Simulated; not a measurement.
# CH11B2GaSi2: results and run times by method

CH11B2GaSi2 has 17 atoms, and is taken here as neutral and with spin multiplicity 1. A run at the CCSD(T)/def2-TZVPP level (379 basis functions) needed 11 s, on one NVIDIA H100 GPU and 2 threads of an AMD EPYC 7R13 (Zen 3). Every run below took under a minute.

Neighbour distances include: Ga–Si 2.41 to 2.68 Å, Ga–B 2.20 to 2.57 Å, B–Si 2.01 Å, B–C 1.53 Å. Single points, run with an electronic-structure code. Hardware for each run: one NVIDIA H100 GPU and 2 threads of an AMD EPYC 7R13 (Zen 3).

| Method | Basis | Energy (hartree) | Correlation energy (hartree) | HOMO–LUMO gap (eV) | Dipole (D) | Wall time | Notes |
| --- | --- | --- | --- | --- | --- | --- | --- |
| LDA | def2-TZVPP (379 functions) | −2591.90966 | – | 3.30 | – | 3.0 s |  |
| revPBE-D4 | def2-TZVPP (379 functions) | −2598.02931 | – | 3.37 | – | 2.9 s |  |
| B97M-V | def2-TZVPP (379 functions) | −2597.79196 | – | 3.78 | – | 3.7 s |  |
| r²SCAN-D4 | def2-TZVPP (379 functions) | −2598.15264 | – | 3.76 | 2.06 | 3.1 s | also forces |
| HSE06-D4 | def2-TZVPP (379 functions) | −2597.63985 | – | 4.35 | – | 2.5 s |  |
| PBE0-D4 | def2-TZVPP (379 functions) | −2597.66198 | – | 5.11 | – | 2.4 s |  |
| r²SCANh-D4 | def2-TZVPP (379 functions) | −2598.13653 | – | 4.40 | – | 3.9 s |  |
| PBE-QIDH | def2-TZVPP (379 functions) | −2597.12132 | – | – | – | 3.3 s | 22 frozen orbitals |
| MP2 | def2-QZVPP (730 functions) | −2595.98728 | −1.18347 | – | – | 8.0 s | 22 frozen orbitals |
| RPA@PBE | def2-TZVPP (379 functions) | −2596.24502 | −1.59612 | – | – | 6.0 s | 22 frozen orbitals |
| CCSD(T) | def2-TZVPP (379 functions) | −2595.75135 | −1.00925 | – | – | 11 s | 22 frozen orbitals |

No ratio to LDA/def2-TZVPP is drawn for the higher levels, because of different settings or a GPU on a shared host.

The CCSD(T)/def2-TZVPP run was launched with `dft run in.yaml --threads 2 --pin off --events-out ev --progress --plain --max-ram 22528MiB --backend cuda --devices 0, --max-vram 18GiB`.

Each time is the wall time of a single run on a shared host, where other jobs can slow it. Other jobs may have used the GPU too. The program was a development build of December 2026, and later builds may differ in speed. Unless noted, its times include a search for a lower state from other starts. The results hold for the settings shown, and need not be converged.
